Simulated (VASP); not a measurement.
# What PBE and PBE0 cost for PrCd

The system is a crystal of composition PrCd. A run at the PBE0 level (2 atoms, 3×3×3 k mesh) took 14 min in VASP, with 1 MPI rank on an Intel Xeon Platinum 8488C (Sapphire Rapids).

Cell: 2 atoms, space group Pm-3m, edges of 3.820 Å, angles of 90°, 27.87 Å³ per atom. Single points with populations, computed with VASP 6.6.1. Settings: spin-polarised.

| Method | Basis | k mesh | Gap (eV) | Pressure (GPa) | Net moment (μB) | Wall time | Hardware |
| --- | --- | --- | --- | --- | --- | --- | --- |
| PBE | PAW (Cd, Pr), 520 eV | 7×7×7 | none | 2.6 | 2.68 | 2.0 min | 1 MPI rank, Intel Xeon Platinum 8559C (Emerald Rapids) |
| PBEsol | PAW (Cd, Pr), 520 eV | 9×9×9 | none | −1.1 | 2.83 | 3.1 min | 1 MPI rank, Intel Xeon Platinum 8259CL (Cascade Lake) |
| r²SCAN | PAW (Cd, Pr), 800 eV | 9×9×9 | none | 2.3 | 2.88 | 6.1 min | 1 MPI rank, Intel Xeon Platinum 8488C (Sapphire Rapids) |

No ratio to PBE is drawn for r²SCAN, since the runs differ in hardware and settings. The time of r²SCAN includes a first step with PBE, which took 1.9 min.

Another cell: 2 atoms, space group Pm-3m, edges of 3.771 Å, angles of 90°, 26.81 Å³ per atom. Single point with populations, computed with VASP 6.6.1. Settings: plane waves to 520 eV with PAW (Cd, Pr); a 3×3×3 k mesh; spin-polarised. PBE0 took 14 min with 1 MPI rank on an Intel Xeon Platinum 8488C (Sapphire Rapids). Result: no gap, pressure 1.7 GPa, net moment 2.48 μB.

The time of PBE0 includes a first step with PBE, which took 14 s.

Each step of the PBE0 run was launched with `mpirun -np 1 vasp_std > vasp.out`.

Times are wall-clock times, each measured once on a shared host, where other jobs can slow it. The 3×3×3 mesh is coarse, and a denser one would cost more. Some runs may not have reached the lowest state. The results hold for the settings shown, and need not be converged.
